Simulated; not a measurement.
# How long does CCSD(T) take for GaBH2?

GaBH2 has 4 atoms, and is taken here as neutral and with spin multiplicity 3, which need not be its ground state. A run at the CCSD(T)/def2-QZVPP level (206 basis functions) needed 6.9 min, on 1 thread of an Arm Neoverse V1.

Neighbour distances: Ga–B 2.04 Å, Ga–H 1.56 Å. Single points, computed with an electronic-structure code.

| Method | Basis | Energy (hartree) | Correlation energy (hartree) | Wall time | Hardware | Notes |
| --- | --- | --- | --- | --- | --- | --- |
| BLYP | def2-QZVPP (206 functions) | −1950.83646 | – | 14 s | 1 thread, Arm Neoverse V1 | unrestricted |
| PBE | def2-QZVPP (206 functions) | −1950.43905 | – | 14 s | 1 thread, Arm Neoverse V1 | unrestricted |
| B97M-V | def2-QZVPP (206 functions) | −1950.42217 | – | 44 s | 1 thread, Arm Neoverse V1 | unrestricted |
| r²SCAN | def2-QZVPP (206 functions) | −1950.75173 | – | 28 s | 1 thread, Arm Neoverse V1 | unrestricted |
| HF | def2-QZVPP (206 functions) | −1949.00066 | – | 24 s | 1 thread, Arm Neoverse V1 | unrestricted |
| B3LYP | def2-QZVPP (206 functions) | −1950.83429 | – | 11 s | 1 thread, Arm Neoverse V1 | unrestricted |
| PBE0 | def2-QZVPP (206 functions) | −1950.48297 | – | 10 s | 1 thread, Arm Neoverse V1 | unrestricted |
| ωB97M-V | def2-QZVPP (206 functions) | −1950.64564 | – | 62 s | 1 thread, Arm Neoverse V1 | unrestricted |
| B2PLYP | def2-QZVPP (206 functions) | −1950.32752 | – | 20 s | 1 thread, Arm Neoverse V1 | 15 frozen orbitals; unrestricted |
| CCSD(T) | def2-TZVPP (107 functions) | −1949.11943 | −0.16266 | 9.5 s | 1 × NVIDIA H100 + 2 threads, AMD EPYC 7R13 (Zen 3) | 15 frozen orbitals; restricted open-shell |
| CCSD(T) | def2-QZVPP (206 functions) | −1949.16732 | −0.16909 | 6.9 min | 1 thread, Arm Neoverse V1 | 15 frozen orbitals; restricted open-shell |

No ratio to PBE/def2-QZVPP is drawn for the higher levels, because of different hardware or settings or searches for a lower state. A busy host probably lengthened the run of CCSD(T)/def2-TZVPP.

The CCSD(T)/def2-QZVPP run was launched with `dft run in.yaml --threads 1 --pin off --events-out ev --progress --plain --max-ram 2393MiB`.

Times are wall-clock times, each measured once on a shared host, where other jobs can slow it. Other jobs may have used the GPU too. The program was a development build of December 2026, and later builds may differ in speed. Unless noted, its times include a search for a lower state from other starts. The results hold for the settings shown, and need not be converged.
